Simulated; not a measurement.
# How long does HSE06 take for TlGaSe2?

The system is a crystal of composition TlGaSe2. A run at the HSE06 level (4 atoms, 4×4×4 k mesh) needed 56 s, on 4 threads of an Arm Neoverse N1. Every run below took under five minutes.

Cell: 4 atoms, space group R-3m, edges of 8.008 Å, angles of 27.7°, 24.44 Å³ per atom. Single points with forces and stress, run with an electronic-structure code. Settings: no spin polarisation.

| Method | Basis | k mesh | Gap (eV) | Pressure (GPa) | Largest force (eV/Å) | Wall time | Hardware | Notes |
| --- | --- | --- | --- | --- | --- | --- | --- | --- |
| PBE | PAW, 420 eV | 6×6×6 | none | 1.6 | 0.152 | 4.8 s | 4 threads, Arm Neoverse N1 | also fields on a grid |
| r²SCAN | PAW, 500 eV | 6×6×6 | none | 0.0 | 0.009 | 6.5 s | 2 threads, Arm Neoverse V2 |  |
| HSE06 | PAW, 420 eV | 4×4×4 | none | 0.1 | 0.117 | 56 s | 4 threads, Arm Neoverse N1 | also fields on a grid |

No ratio to PBE is drawn for r²SCAN or HSE06, since the runs differ in hardware or settings.

Starting cell: 4 atoms, space group R-3m, edges of 8.006 Å, angles of 28.1°, 25.13 Å³ per atom. Relaxations of cell and atoms, run with an electronic-structure code. Settings: an 8×8×8 k mesh; no spin polarisation. Each run used 2 threads of an Arm Neoverse N1.

| Method | Basis | Relaxed volume (Å³/atom) | Gap (eV) | Wall time |
| --- | --- | --- | --- | --- |
| PBEsol | PAW, 420 eV | 23.52 | none | 62 s |
| r²SCAN | PAW, 500 eV | 24.44 | none | 2.4 min |

No cost ratio is given, since the runs differ in settings.

The HSE06 run was launched with `dft run input.yaml --threads 4 --pin off --max-ram 3686MiB --backend cpu --events-out ev --progress --plain --runs-dir out`.

Times are wall-clock times, each measured once on a host shared with other jobs, which makes it rough. The times of the program are those of a development build of December 2026. The 4×4×4 mesh is coarse, and a denser one would cost more. Results belong to these settings; their convergence is not shown here.
